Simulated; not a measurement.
How long does PBE0 take for CH5Cl2Si2?

CH5Cl2Si2 (SMILES Cl[SiH]1C[SiH2][Cl+]1) has 10 atoms, and is taken here with a charge of +1 and with spin multiplicity 3, which need not be its ground state. A run at the PBE0/def2-TZVPD level (260 basis functions) finished in 27 s, on 2 threads of an Intel Xeon 6975P-C (Granite Rapids). Every run below took under a minute.

Neighbour distances: Si–Cl 2.01 to 2.27 Å, Si–C 1.88 Å, Si–H 1.47 Å, C–H 1.10 Å. Single point, computed with an electronic-structure code. Settings: def2-TZVPD (260 functions); unrestricted. PBE0 took 27 s on 2 threads of an Intel Xeon 6975P-C (Granite Rapids). Result: energy −1539.57714 hartree.

Another geometry was used too. Neighbour distances: Si–Cl 1.96 to 2.33 Å, Si–C 1.92 Å, Si–H 1.45 Å, C–H 1.09 Å. Single point, computed with an electronic-structure code. Settings: def2-SVP (111 functions); unrestricted; no search from other starts. r²SCAN-D4 took 2.6 s on 2 threads of an Intel Xeon 6975P-C (Granite Rapids). Result: energy −1539.47828 hartree.

The PBE0/def2-TZVPD run was launched with:
    dft run input.yaml --threads 2 --pin off --max-ram 4350MiB --events-out events.jsonl --progress --plain --runs-dir runs

Times are wall-clock times, each measured once on a host shared with other jobs, which makes it rough. The times of the program are those of a development build of December 2026. Unless noted, its times include a search for a lower state from other starts. Results belong to these settings; their convergence is not shown here.
